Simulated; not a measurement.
CH2GaOS: results and run times by method

CH2GaOS (SMILES OC=[S+][Ga]) has 6 atoms, and is taken here with a charge of +1 and with spin multiplicity 1. A run at the CCSD(T)/def2-TZVP level (159 basis functions) finished in 26 s, on 2 threads of an Intel Xeon Platinum 8488C (Sapphire Rapids). Every run below took under a minute.

Neighbour distances include: Ga–S 2.74 Å, C–S 1.65 Å, C–O 1.28 Å, O–H 0.98 Å. Single points, run with an electronic-structure code. Each one ran with 2 threads of an Intel Xeon Platinum 8488C (Sapphire Rapids).

Method     Basis                    Energy (hartree)  HOMO–LUMO gap (eV)  Wall time  Notes
r²SCAN-D4  def2-SVP (88 functions)  −2436.78468       3.75                1.1 s      no search from other starts
HF         STO-3G (39 functions)    −2406.22839       –                   0.77 s

No cost ratio is given, since the runs differ in settings.

Another geometry was used too. Neighbour distances include: Ga–S 2.71 Å, C–S 1.64 Å, C–O 1.31 Å, O–H 0.97 Å. Single point, computed with an electronic-structure code. Settings: def2-TZVP (159 functions). CCSD(T) (16 frozen orbitals) took 26 s on 2 threads of an Intel Xeon Platinum 8488C (Sapphire Rapids). Result: energy −2435.31314 hartree, correlation energy −0.79243 hartree.

The CCSD(T)/def2-TZVP run was launched with:
    dft run input.yaml --threads 2 --pin off --max-ram 4350MiB --events-out events.jsonl --progress --plain --runs-dir runs

Each time is the wall time of a single run on a host shared with other jobs, which makes it rough. The times of the program are those of a development build of December 2026. Unless noted, its times include a search for a lower state from other starts. Results belong to these settings; their convergence is not shown here.
